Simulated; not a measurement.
# The cost of calculations on MnB2

The system is a crystal of composition MnB2. A relaxation of cell and atoms at the r²SCAN level (3 atoms, 18×18×14 k mesh) finished in 3.7 min, on 1 thread of an Arm Neoverse V1. Every run below took under five minutes.

Starting cell: 3 atoms, space group P6/mmm, edges of 3.007, 3.007 and 3.037 Å, angles of 90°, 90° and 120°, 7.93 Å³ per atom. Relaxations of cell and atoms, run with an electronic-structure code. Further output: populations. Settings: spin-polarised.

| Method | Basis | k mesh | Relaxed volume (Å³/atom) | Gap (eV) | Net moment (μB) | Wall time | Hardware |
| --- | --- | --- | --- | --- | --- | --- | --- |
| PBE | PAW, 420 eV | 9×9×6 | 7.55 | none | 1.85 | 8.7 s | 1 thread, Intel Xeon 6975P-C (Granite Rapids) |
| r²SCAN | PAW, 500 eV | 18×18×14 | 7.96 | none | 2.90 | 3.7 min | 1 thread, Arm Neoverse V1 |

No ratio is drawn from the two times, since the runs differ in hardware and settings.

The r²SCAN run was launched with `dft run input.yaml --threads 1 --pin off --max-ram 2560MiB --backend cpu --events-out ev --progress --plain --runs-dir out`.

Times are wall-clock times, each measured once on a shared host, where other jobs can slow it. The program was a development build of December 2026, and later builds may differ in speed. With spin, its times can include a search for a lower state. Some runs may not have reached the lowest state. Results belong to these settings; their convergence is not shown here.
